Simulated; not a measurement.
How long does CCSD(T) take for LiGeSiH3ClF?

LiGeSiH3ClF has 8 atoms, and is taken here as neutral and with spin multiplicity 1. A run at the CCSD(T)/def2-SVP level (106 basis functions) finished in 8.1 s, on 2 threads of an Arm Neoverse V2. Every run below took under ten seconds.

Neighbour distances include: Ge–Cl 2.45 Å, Ge–Si 2.53 Å, Ge–F 1.94 Å, Li–Ge 2.76 Å. Single points, run with an electronic-structure code. Hardware for each run: 2 threads of an Arm Neoverse V2.

Method   Basis                       Energy (hartree)  Correlation energy (hartree)  HOMO–LUMO gap (eV)  Dipole (D)  Wall time  Notes
PBE0     def2-TZVPD (227 functions)  −2935.43028       –                             5.11                2.53        9.0 s      also forces
MP2      def2-TZVPP (224 functions)  −2933.49972       −0.85481                      –                   –           4.8 s      20 frozen orbitals
CCSD(T)  def2-SVP (106 functions)    −2932.69713       −0.70313                      –                   –           8.1 s      20 frozen orbitals

No ratio to PBE0/def2-TZVPD is drawn for MP2/def2-TZVPP or CCSD(T)/def2-SVP, since the runs differ in settings.

The CCSD(T)/def2-SVP run was launched with:
    dft run input.yaml --threads 2 --pin off --max-ram 4350MiB --events-out events.jsonl --progress --plain --runs-dir runs

Times are wall-clock times, each measured once on a shared host, where other jobs can slow it. The program was a development build of December 2026, and later builds may differ in speed. Unless noted, its times include a search for a lower state from other starts. The results hold for the settings shown, and need not be converged.
